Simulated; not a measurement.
What PBE and HSE06 cost for UOs3B2

The system is a crystal of composition UOs3B2. A run at the HSE06 level (6 atoms, 4×4×6 k mesh) needed 82 s, on 8 threads of an Arm Neoverse V1, building on an earlier run.

Starting cell: 6 atoms, space group P6/mmm, edges of 5.503, 5.503 and 2.998 Å, angles of 90°, 90° and 120°, 13.10 Å³ per atom. Relaxations at fixed volume, run with an electronic-structure code. Further output: populations. Settings: a 6×6×8 k mesh; spin-polarised; started from an earlier run. Each one ran with 8 threads of an Arm Neoverse V2.

Method    Basis        Gap (eV)  Net moment (μB)  Wall time  Notes
LDA+U     PAW, 420 eV  none      1.58             8.4 s      U = 4 eV on U
r²SCAN+U  PAW, 500 eV  none      1.43             20 s       U = 2 eV on U

No ratio is drawn from the two times, since the runs differ in settings.

The cell is the same as at the start above. Single points with forces, stress, populations and fields on a grid, computed with an electronic-structure code. Settings: plane waves to 420 eV with PAW; a 4×4×6 k mesh; spin-polarised. Each run used 8 threads of an Arm Neoverse V1.

Method  Gap (eV)  Pressure (GPa)  Net moment (μB)  Wall time  Notes
PBE     none      3.7             0.92             4.3 s
HSE06   none      −1.9            1.31             82 s       started from an earlier run; also DOS

No cost ratio is given, since the runs differ in settings.

The HSE06 run was launched with:
    dft run input.yaml --threads 8 --pin off --max-ram 12288MiB --backend cpu --events-out ev --progress --plain --runs-dir out

Times are wall-clock times, each measured once on a shared host, where other jobs can slow it. The program was a development build of December 2026, and later builds may differ in speed. With spin, its times can include a search for a lower state. Some runs may not have reached the lowest state. Results belong to these settings; their convergence is not shown here.
